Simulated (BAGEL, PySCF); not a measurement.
What HF and MP2 cost for CHAlClNO

CHAlClNO (SMILES O=C=[N][AlH][Cl]) has 6 atoms, and is taken here as neutral and with spin multiplicity 3, which need not be its ground state. A run at the MP2/pc-2 level (172 basis functions) took 89 s in PySCF, on 1 thread of an Intel Xeon Platinum 8175M (Skylake). Every run below took under five minutes.

Neighbour distances include: Al–Cl 2.08 Å, Al–N 1.76 Å, C–O 1.16 Å, C–N 1.20 Å. Single point, computed with PySCF 2.14.0. Settings: pc-2 (172 functions); unrestricted. MP2 (13 frozen orbitals) took 89 s on 1 thread of an Intel Xeon Platinum 8175M (Skylake). Result: energy −869.94160 hartree, correlation energy −0.75316 hartree.

The geometry is the same as above. Single point, computed with BAGEL 1.2.2. Settings: cc-pVDZ (83 functions); unrestricted; density fitting with qzvpp-jkfit. HF took 9.3 s on 1 thread of an Arm Neoverse V2. Result: energy −869.05055 hartree, dipole 4.61 D.

The MP2/pc-2 run was launched with:
    OMP_NUM_THREADS=1 python run.py

Each time is the wall time of a single run on a host shared with other jobs, which makes it rough. Results belong to these settings; their convergence is not shown here.
